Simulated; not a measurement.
# The cost of calculations on C2H2BrF

C2H2BrF (SMILES C=C(F)Br) has 6 atoms, and is taken here as neutral and with spin multiplicity 1. A run at the CCSD(T)/def2-TZVP level (153 basis functions) needed 14 s, on 2 threads of an Intel Xeon 6975P-C (Granite Rapids). Every run below took under a minute.

Neighbour distances: C–Br 1.89 Å, C–F 1.33 Å, C–C 1.33 Å, C–H 1.09 Å. Single points, computed with an electronic-structure code. Each run used 2 threads of an Intel Xeon 6975P-C (Granite Rapids).

| Method | Basis | Energy (hartree) | Correlation energy (hartree) | HOMO–LUMO gap (eV) | Dipole (D) | Wall time | Notes |
| --- | --- | --- | --- | --- | --- | --- | --- |
| PBE0 | def2-TZVPD (189 functions) | −2750.96664 | – | 7.19 | 1.31 | 2.6 s | also forces |
| CCSD(T) | def2-TZVP (153 functions) | −2749.67668 | −0.88932 | – | – | 14 s | 12 frozen orbitals |

No cost ratio is given, since the runs differ in settings.

Another geometry was used too. Neighbour distances: C–Br 1.89 Å, C–F 1.33 Å, C–C 1.32 Å, C–H 1.07 to 1.08 Å. Single point, run with an electronic-structure code. Settings: def2-SVP (84 functions); no search from other starts. r²SCAN-D4 took 0.62 s on 2 threads of an Intel Xeon 6975P-C (Granite Rapids). Result: energy −2750.83263 hartree.

The CCSD(T)/def2-TZVP run was launched with `dft run input.yaml --threads 2 --pin off --max-ram 4350MiB --events-out events.jsonl --progress --plain --runs-dir runs`.

Times are wall-clock times, each measured once on a host shared with other jobs, which makes it rough. The times of the program are those of a development build of December 2026. Unless noted, its times include a search for a lower state from other starts. The results hold for the settings shown, and need not be converged.
